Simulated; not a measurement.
# CH3BrCuGa: results and run times by method

CH3BrCuGa has 7 atoms, and is taken here as neutral and with spin multiplicity 3, which need not be its ground state. A run at the PBE0/def2-TZVPD level (223 basis functions) finished in 1.7 min, on 2 threads of an Arm Neoverse V1.

Neighbour distances include: Ga–Br 2.68 Å, Cu–Br 2.34 Å, Cu–Ga 2.40 Å, Cu–C 1.90 Å. Single point, computed with an electronic-structure code. Settings: def2-TZVPD (223 functions); unrestricted. PBE0 took 1.7 min on 2 threads of an Arm Neoverse V1. Result: energy −6178.59575 hartree.

Another geometry was used too. Neighbour distances include: Ga–Br 2.63 Å, Cu–Br 2.28 Å, Cu–Ga 2.57 Å, Cu–C 1.98 Å. Single point, computed with an electronic-structure code. Settings: def2-SVP (124 functions); unrestricted; no search from other starts. r²SCAN-D4 took 10 s on 2 threads of an Arm Neoverse V1. Result: energy −6178.54081 hartree.

The PBE0/def2-TZVPD run was launched with `dft run input.yaml --threads 2 --pin off --max-ram 4350MiB --events-out events.jsonl --progress --plain --runs-dir runs`.

Each time is the wall time of a single run on a shared host, where other jobs can slow it. The program was a development build of December 2026, and later builds may differ in speed. Unless noted, its times include a search for a lower state from other starts. Results belong to these settings; their convergence is not shown here.
